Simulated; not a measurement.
# The cost of calculations on CHClFN

CHClFN has 5 atoms, and is taken here with a charge of −1 and with spin multiplicity 2. A run at the CCSD(T)/def2-SVPD level (98 basis functions) took 5.1 min, on 1 thread of an Arm Neoverse V1. Every run below took under ten minutes.

Neighbour distances: C–Cl 1.73 Å, C–F 1.31 Å, C–N 1.24 Å, N–H 1.01 Å. Single points, run with an electronic-structure code. Settings: def2-SVPD (98 functions); unrestricted. Each one ran with 1 thread of an Arm Neoverse V1.

| Method | Energy (hartree) | Correlation energy (hartree) | Wall time | Notes |
| --- | --- | --- | --- | --- |
| PBE | −652.77958 | – | 30 s |  |
| SVWN5 | −650.27816 | – | 14 s |  |
| r²SCAN | −653.03596 | – | 74 s |  |
| HF | −651.44994 | – | 18 s |  |
| B3LYP | −653.17348 | – | 56 s |  |
| BHLYP | −653.05377 | – | 29 s |  |
| PBE0 | −652.80551 | – | 67 s |  |
| MP2 | −652.09762 | −0.64769 | 18 s | 8 frozen orbitals |
| CCSD(T) | −652.14295 | −0.69301 | 5.1 min | 8 frozen orbitals |

No ratio to PBE is drawn for the higher levels, because of different settings or searches for a lower state. The highest filled level lies above zero in at least one run, where the extra charge is then held only by the finite basis. MP2 gives 93 % of the correlation energy of CCSD(T).

The CCSD(T) run was launched with `dft run molecule.yaml --threads 1 --pin off --max-ram 2610MiB --events-out events.jsonl --progress --plain --runs-dir runs`.

Times are wall-clock times, each measured once on a shared host, where other jobs can slow it. The times of the program are those of a development build of December 2026. Unless noted, its times include a search for a lower state from other starts. The results hold for the settings shown, and need not be converged.
